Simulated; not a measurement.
# What HF and r²SCAN cost for InSiNH6

InSiNH6 has 9 atoms, and is taken here as neutral and with spin multiplicity 1. A run at the r²SCAN-D4/def2-SVP level (88 basis functions) finished in 1.8 s, on 2 threads of an Arm Neoverse V2. Every run below took under ten seconds.

Neighbour distances: Si–N 1.70 Å, Si–H 1.46 to 1.49 Å, N–H 1.01 to 1.02 Å. No bond of normal length joins In, SiNH5 and H, which come within 1.93 Å. Single points, run with an electronic-structure code. Each one ran with 2 threads of an Arm Neoverse V2.
- r²SCAN-D4 (def2-SVP, 88 functions; no search from other starts; core potential): 1.8 s; energy −537.83203 hartree, HOMO–LUMO gap 2.73 eV
- HF (STO-3G, 47 functions): 0.34 s; energy −6025.57637 hartree

No cost ratio is given, since the runs differ in settings.

The r²SCAN-D4/def2-SVP run was launched with `dft run input.yaml --threads 2 --pin off --max-ram 4350MiB --events-out events.jsonl --progress --plain --runs-dir runs`.

Times are wall-clock times, each measured once on a shared host, where other jobs can slow it. The program was a development build of December 2026, and later builds may differ in speed. Unless noted, its times include a search for a lower state from other starts. The results hold for the settings shown, and need not be converged.
